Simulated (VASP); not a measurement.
# What PBE and r²SCAN cost for MnTe2

The system is a crystal of composition MnTe2. A run at the r²SCAN+U level (3 atoms, 6×6×6 k mesh) needed 16 min in VASP, with 1 MPI rank on an Intel Xeon.

Cell: 3 atoms, space group R-3m, edges of 6.419 Å, angles of 36°, 27.24 Å³ per atom. Single points with forces, stress and populations, run with VASP 6.6.1. Settings: spin-polarised. Hardware for each run: 1 MPI rank on an Intel Xeon.

| Method | Basis | k mesh | Gap (eV) | Pressure (GPa) | Largest force (eV/Å) | Net moment (μB) | Wall time | Notes |
| --- | --- | --- | --- | --- | --- | --- | --- | --- |
| PBE | PAW (Mn_pv, Te), 500 eV | 8×8×8 | none | −0.7 | 0.015 | 3.12 | 11 min | also fields on a grid |
| r²SCAN+U | PAW (Mn_pv, Te), 550 eV | 6×6×6 | none | 3.5 | 0.547 | 3.32 | 16 min | U = 2.5 eV on Mn |

No ratio is drawn from the two times, since the runs differ in settings. The time of r²SCAN+U includes a first step with PBE, which took 4.5 min.

Each step of the r²SCAN+U run was launched with `mpirun -np 1 vasp_std > vasp.out`.

Times are wall-clock times, each measured once on a host shared with other jobs, which makes it rough. The results hold for the settings shown, and need not be converged.
